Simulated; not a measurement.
# What LDA and CCSD(T) cost for CH5FSiSn

CH5FSiSn (SMILES F[CH]1[SiH2][SnH2]1) has 9 atoms, and is taken here as neutral and with spin multiplicity 1. A run at the CCSD(T)/def2-TZVPP level (224 basis functions) finished in 1.8 min, on 4 threads of an Arm Neoverse V2. Every run below took under five minutes.

Neighbour distances include: Sn–Si 2.50 Å, Sn–C 2.22 Å, Si–C 1.89 Å, C–F 1.37 Å. Single points, computed with an electronic-structure code. Settings: core potential. Hardware for each run: 4 threads of an Arm Neoverse V2.

| Method | Basis | Energy (hartree) | Correlation energy (hartree) | HOMO–LUMO gap (eV) | Dipole (D) | Wall time | Notes |
| --- | --- | --- | --- | --- | --- | --- | --- |
| LDA | def2-TZVPP (224 functions) | −642.22071 | – | 3.61 | – | 0.95 s |  |
| revPBE-D4 | def2-TZVPP (224 functions) | −644.69889 | – | 3.66 | – | 1.5 s |  |
| B97M-V | def2-TZVPP (224 functions) | −644.63049 | – | 4.04 | – | 7.0 s |  |
| r²SCAN-D4 | def2-TZVPP (224 functions) | −644.72657 | – | 4.06 | 1.53 | 3.3 s | also forces |
| CAM-B3LYP-D4 | def2-TZVPP (224 functions) | −644.68125 | – | 7.54 | – | 2.7 s |  |
| HSE06-D4 | def2-TZVPP (224 functions) | −644.46660 | – | 4.67 | – | 2.5 s |  |
| PBE0-D4 | def2-TZVPP (224 functions) | −644.48173 | – | 5.42 | – | 2.2 s |  |
| PBE-QIDH | def2-TZVPP (224 functions) | −644.17145 | – | – | – | 4.4 s | 11 frozen orbitals |
| MP2 | def2-QZVPP (416 functions) | −643.61968 | −1.12810 | – | – | 13 s | 11 frozen orbitals |
| RPA@PBE | def2-TZVPP (224 functions) | −643.78382 | −1.37340 | – | – | 4.0 s | 11 frozen orbitals |
| CCSD(T) | def2-TZVPP (224 functions) | −643.40621 | −0.93132 | – | – | 1.8 min | 11 frozen orbitals |

At the same numerical settings on the same kind of machine, PBE-QIDH/def2-TZVPP took about 2.9 times as long as revPBE-D4/def2-TZVPP, RPA@PBE/def2-TZVPP about 2.7 times and CCSD(T)/def2-TZVPP about 70 times. No ratio to revPBE-D4/def2-TZVPP is drawn for r²SCAN-D4/def2-TZVPP or MP2/def2-QZVPP, since the runs differ in settings.

The CCSD(T)/def2-TZVPP run was launched with `dft run in.yaml --threads 4 --pin off --events-out ev --progress --plain --max-ram 10444MiB`.

Each time is the wall time of a single run on a shared host, where other jobs can slow it. The program was a development build of December 2026, and later builds may differ in speed. Unless noted, its times include a search for a lower state from other starts. Results belong to these settings; their convergence is not shown here.
